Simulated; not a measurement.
# C5H3ClO: results and run times by method

C5H3ClO (SMILES C#CC(=O)C=CCl) has 10 atoms, and is taken here as neutral and with spin multiplicity 1. A run at the CCSD(T)/def2-SVP level (117 basis functions) needed 19 s, on 2 threads of an Arm Neoverse V1. Every run below took under a minute.

Neighbour distances: C–Cl 1.72 Å, C–O 1.22 Å, C–C 1.21 to 1.49 Å, C–H 1.07 to 1.09 Å. Single points, run with an electronic-structure code. Each run used 2 threads of an Arm Neoverse V1.
- MP2 (def2-TZVPP, 270 functions; 11 frozen orbitals): 9.9 s; energy −726.63614 hartree, correlation energy −1.18219 hartree
- CCSD(T) (def2-SVP, 117 functions; 11 frozen orbitals): 19 s; energy −726.01705 hartree, correlation energy −1.02788 hartree

No cost ratio is given, since the runs differ in settings.

Another geometry was used too. Neighbour distances: C–Cl 1.71 Å, C–O 1.21 Å, C–C 1.20 to 1.47 Å, C–H 1.05 to 1.08 Å. Single point, computed with an electronic-structure code. Settings: def2-SVP (117 functions); no search from other starts. r²SCAN-D4 took 2.5 s on 2 threads of an Arm Neoverse V1. Result: energy −727.12220 hartree.

The CCSD(T)/def2-SVP run was launched with `dft run input.yaml --threads 2 --pin off --max-ram 4350MiB --events-out events.jsonl --progress --plain --runs-dir runs`.

Times are wall-clock times, each measured once on a shared host, where other jobs can slow it. The times of the program are those of a development build of December 2026. Unless noted, its times include a search for a lower state from other starts. The results hold for the settings shown, and need not be converged.
